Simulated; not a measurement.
# GeSiH: results and run times by method

GeSiH has 3 atoms, and is taken here as neutral and with spin multiplicity 4, which need not be its ground state. A run at the CCSDTQ/cc-pVDZ level (50 basis functions) needed 29 s, on one NVIDIA H100 GPU and 2 threads of an AMD EPYC 7R13 (Zen 3). Every run below took under a minute.

Neighbour distances: Ge–Si 2.19 Å, Si–H 1.50 Å. Single points, computed with an electronic-structure code. Settings: unrestricted.

| Method | Basis | Energy (hartree) | Correlation energy (hartree) | Wall time | Hardware | Notes |
| --- | --- | --- | --- | --- | --- | --- |
| LDA | cc-pVTZ (91 functions) | −2362.65631 | – | 7.5 s | 1 thread, AMD EPYC 7R13 (Zen 3) |  |
| PBE | cc-pVTZ (91 functions) | −2366.52480 | – | 12 s | 1 thread, AMD EPYC 7R13 (Zen 3) |  |
| r²SCAN | cc-pVTZ (91 functions) | −2366.94983 | – | 14 s | 1 thread, AMD EPYC 7R13 (Zen 3) |  |
| HF | cc-pVTZ (91 functions) | −2364.80286 | – | 2.3 s | 1 thread, AMD EPYC 7R13 (Zen 3) |  |
| B3LYP | cc-pVTZ (91 functions) | −2367.04965 | – | 4.9 s | 1 thread, AMD EPYC 7R13 (Zen 3) |  |
| PBE0 | cc-pVTZ (91 functions) | −2366.60283 | – | 6.0 s | 1 thread, AMD EPYC 7R13 (Zen 3) |  |
| ωB97M-V | cc-pVTZ (91 functions) | −2366.84225 | – | 20 s | 1 thread, AMD EPYC 7R13 (Zen 3) |  |
| B2PLYP | cc-pVTZ (91 functions) | −2366.44610 | – | 6.0 s | 1 thread, AMD EPYC 7R13 (Zen 3) | 19 frozen orbitals |
| RPA@PBE | cc-pVTZ (91 functions) | −2365.10740 | −0.33722 | 15 s | 1 thread, AMD EPYC 7R13 (Zen 3) | 19 frozen orbitals |
| CCSD(T) | cc-pVTZ (91 functions) | −2364.99733 | −0.19447 | 13 s | 1 thread, AMD EPYC 7R13 (Zen 3) | 19 frozen orbitals |
| CCSDT(Q) | cc-pVTZ (91 functions) | −2364.99973 | −0.19687 | 10 s | 1 × NVIDIA H100 + 2 threads, AMD EPYC 7R13 (Zen 3) | 19 frozen orbitals |
| CCSDTQ | cc-pVDZ (50 functions) | −2364.88359 | −0.16207 | 29 s | 1 × NVIDIA H100 + 2 threads, AMD EPYC 7R13 (Zen 3) | 19 frozen orbitals |

No ratio to PBE/cc-pVTZ is drawn for the higher levels, because of different hardware or settings or searches for a lower state. CCSDT(Q)/cc-pVTZ lies 2.40 millihartree below CCSD(T)/cc-pVTZ.

The CCSDTQ/cc-pVDZ run was launched with `dft run in.yaml --threads 2 --pin off --events-out ev --progress --plain --max-ram 24576MiB --backend cuda --devices 0, --max-vram 18GiB`.

Times are wall-clock times, each measured once on a host shared with other jobs, which makes it rough. Other jobs may have used the GPU too. The program was a development build of December 2026, and later builds may differ in speed. Unless noted, its times include a search for a lower state from other starts. Results belong to these settings; their convergence is not shown here.
